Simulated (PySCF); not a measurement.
# The cost of calculations on C5H7NO2

C5H7NO2 (SMILES CN=CC1OCC1=O) has 15 atoms, and is taken here as neutral and with spin multiplicity 1. An NMR calculation at the PBE0/pcSseg-1 level (171 basis functions) finished in 47 s in PySCF, on 1 thread of an Intel Xeon Platinum 8259CL (Cascade Lake).

Neighbour distances: C–O 1.19 to 1.43 Å, C–N 1.25 to 1.44 Å, C–C 1.51 to 1.52 Å, C–H 1.08 to 1.10 Å. NMR calculations with field gradients, computed with PySCF 2.14.0 (with in-house routines). Settings: pcSseg-1 (171 functions); density fitting. Each run used 1 thread of an Intel Xeon Platinum 8259CL (Cascade Lake).
- B97-2 (continuum solvent, acetonitrile): 33 s; mean C shielding 64.0 ppm, mean H shielding 26.47 ppm, HOMO–LUMO gap 5.54 eV
- PBE0 (also fields on a grid): 47 s; mean C shielding 65.1 ppm, mean H shielding 26.52 ppm, HOMO–LUMO gap 5.64 eV

No cost ratio is given, since the runs differ in settings.

Each time is the wall time of a single run on a host shared with other jobs, which makes it rough. The results hold for the settings shown, and need not be converged.
